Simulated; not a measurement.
# What r²SCAN and PBE0 cost for BSiNH2ClF

BSiNH2ClF (SMILES B=N[SiH](F)Cl) has 7 atoms, and is taken here as neutral and with spin multiplicity 3, which need not be its ground state. A run at the PBE0/def2-TZVPD level (221 basis functions) finished in 1.8 min, on 1 thread of an Arm Neoverse V2. Every run below took under five minutes.

Neighbour distances include: Si–Cl 2.05 Å, Si–F 1.62 Å, Si–N 1.69 Å, B–N 1.26 Å. Single point, run with an electronic-structure code. Settings: def2-TZVPD (221 functions); unrestricted. PBE0 took 1.8 min on 1 thread of an Arm Neoverse V2. Result: energy −929.92444 hartree.

Another geometry was used too. Neighbour distances include: Si–Cl 2.00 Å, Si–F 1.61 Å, Si–N 1.70 Å, B–N 1.26 Å. Single point, computed with an electronic-structure code. Settings: def2-SVP (88 functions); unrestricted; no search from other starts. r²SCAN-D4 took 8.7 s on 1 thread of an Arm Neoverse V2. Result: energy −929.76094 hartree.

The PBE0/def2-TZVPD run was launched with `dft run input.yaml --threads 1 --pin off --max-ram 2610MiB --events-out events.jsonl --progress --plain --runs-dir runs`.

Times are wall-clock times, each measured once on a shared host, where other jobs can slow it. The times of the program are those of a development build of December 2026. Unless noted, its times include a search for a lower state from other starts. Results belong to these settings; their convergence is not shown here.
